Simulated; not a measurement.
# GeH2Cl2F at 2 levels of theory: results, times and hardware

GeH2Cl2F has 6 atoms, and is taken here as neutral and with spin multiplicity 2. A geometry optimisation at the B3LYP-D4/def2-SVP level (92 basis functions) took 97 s, on 4 threads of an Arm Neoverse V2.

Neighbour distances at the start: Ge–Cl 2.16 to 2.21 Å, Ge–H 1.53 Å. No bond of normal length joins GeH2Cl2 and F, which come within 2.70 Å. Geometry optimisation, run with an electronic-structure code. Settings: def2-SVP (92 functions); unrestricted. B3LYP-D4 took 97 s on 4 threads of an Arm Neoverse V2. Result: energy −3097.90729 hartree, dipole 2.85 D.

Neighbour distances at the start: Ge–Cl 2.15 Å, Ge–H 1.52 to 1.54 Å. No bond of normal length joins GeH2Cl2 and F, which come within 2.13 Å. Geometry optimisation, run with an electronic-structure code. Settings: def2-SVP (92 functions); unrestricted. HF took 34 s on 2 threads of an Intel Xeon 6975P-C (Granite Rapids). Result: energy −3094.34650 hartree, dipole 2.34 D.

The B3LYP-D4 run was launched with `dft run input.yaml --threads 4 --pin off --max-ram 5120MiB --backend cpu --events-out ev --progress --plain --runs-dir out`.

Each time is the wall time of a single run on a host shared with other jobs, which makes it rough. The times of the program are those of a development build of December 2026. Unless noted, its times include a search for a lower state from other starts. Results belong to these settings; their convergence is not shown here.
